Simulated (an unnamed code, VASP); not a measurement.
# What PBE and HSE06 cost for LuPtGe

The system is a crystal of composition LuPtGe. A run at the HSE06 level (6 atoms, 3×3×2 k mesh) needed 55 min in VASP, with 4 MPI ranks on an Intel Xeon Platinum 8375C (Ice Lake).

Cell: 6 atoms, space group P6_3mc, edges of 4.326, 4.326 and 7.030 Å, angles of 90°, 90° and 120°, 18.99 Å³ per atom. Single point with forces, stress and fields on a grid, computed with VASP 6.6.1. Settings: plane waves to 520 eV with PAW (Ge_d, Lu, Pt); a 3×3×2 k mesh; no spin polarisation. HSE06 took 55 min with 4 MPI ranks on an Intel Xeon Platinum 8375C (Ice Lake). Result: no gap, pressure −0.1 GPa, largest force 0.878 eV/Å.

The forces show that the atoms are well away from equilibrium. The time of HSE06 includes a first step with PBE, which took 21 s.

The cell is the same as above. Single point with forces and stress, computed with the unnamed code. Settings: plane waves to 420 eV with PAW; a 5×5×3 k mesh; no spin polarisation; PBE. Result: no gap, pressure 2.1 GPa, largest force 0.419 eV/Å.

Each step of the HSE06 run was launched with `mpirun -np 4 vasp_std > vasp.out`.

Times are wall-clock times, each measured once on a shared host, where other jobs can slow it. The unnamed code was a development build of December 2026. The 3×3×2 mesh is coarse, and a denser one would cost more. Results belong to these settings; their convergence is not shown here.
